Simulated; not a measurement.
CAl4 at 5 levels of theory: results, times and hardware

CAl4 has 5 atoms, and is taken here with a charge of −1 and with spin multiplicity 2. A run at the PBE0-D4/def2-TZVPD level (209 basis functions) finished in 9.0 s, on 4 threads of an Arm Neoverse V2, building on an earlier run. Every run below took under a minute.

Neighbour distances: Al–Al 2.70 Å, Al–C 1.91 to 1.94 Å. Single points, run with an electronic-structure code. Settings: def2-TZVPD (209 functions); unrestricted; no search from other starts; started from an earlier run. Hardware for each run: 4 threads of an Arm Neoverse V2.

Method     Energy (hartree)  Wall time  Notes
PBE-D4     −1007.28126       4.9 s      also forces
B97M-V     −1007.61030       16 s
r²SCAN-D4  −1007.71558       13 s
BHLYP-D4   −1007.82186       17 s
PBE0-D4    −1007.35173       9.0 s

No ratio to PBE-D4 is drawn for the higher levels, since the runs differ in settings. The highest filled level lies above zero in at least one run, where the extra charge is then held only by the finite basis.

The PBE0-D4 run was launched with:
    dft run in.yaml --threads 4 --pin off --events-out ev --progress --plain --max-ram 4787MiB

Times are wall-clock times, each measured once on a shared host, where other jobs can slow it. The times of the program are those of a development build of December 2026. The results hold for the settings shown, and need not be converged.
